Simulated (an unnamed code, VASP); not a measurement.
# Pb3SnO8: results and run times by method

The system is a periodic cell of composition Pb3SnO8. A run at the HSE06 level (72 atoms, 1×1×1 shifted k mesh) needed 34 s in the unnamed code, on one NVIDIA GB300 GPU and 8 threads of an Arm Neoverse V2.

Cell: 72 atoms, space group P1, edges of 9.921, 9.834 and 10.066 Å, angles of 90°, 13.64 Å³ per atom. Single point with forces, populations and analysis of states, computed with the unnamed code. Settings: plane waves to 420 eV with PAW; a 1×1×1 shifted k mesh; no spin polarisation; symmetry off. HSE06 took 34 s on one NVIDIA GB300 GPU and 8 threads of an Arm Neoverse V2. Result: gap 1.99 eV, largest force 0.178 eV/Å.

The cell is the same as above. Single point with forces and stress, run with VASP 6.6.1. Settings: plane waves to 700 eV with PAW (O, Pb_d, Sn_d); a 1×1×1 shifted k mesh; no spin polarisation; symmetry off. PBEsol result: gap 0.70 eV, pressure 0.2 GPa, largest force 0.037 eV/Å.

The HSE06 run was launched with `dft run in.yaml --threads 8 --pin off --max-ram 118750MiB --runs-dir r --events-out ev --progress --plain --backend cuda --devices 0,`.

Times are wall-clock times, each measured once on a shared host, where other jobs can slow it. Other jobs may have used the GPU too. The times of the unnamed code are those of a development build of December 2026. Gaps are read on the k mesh, which can miss the band edges. Results belong to these settings; their convergence is not shown here.
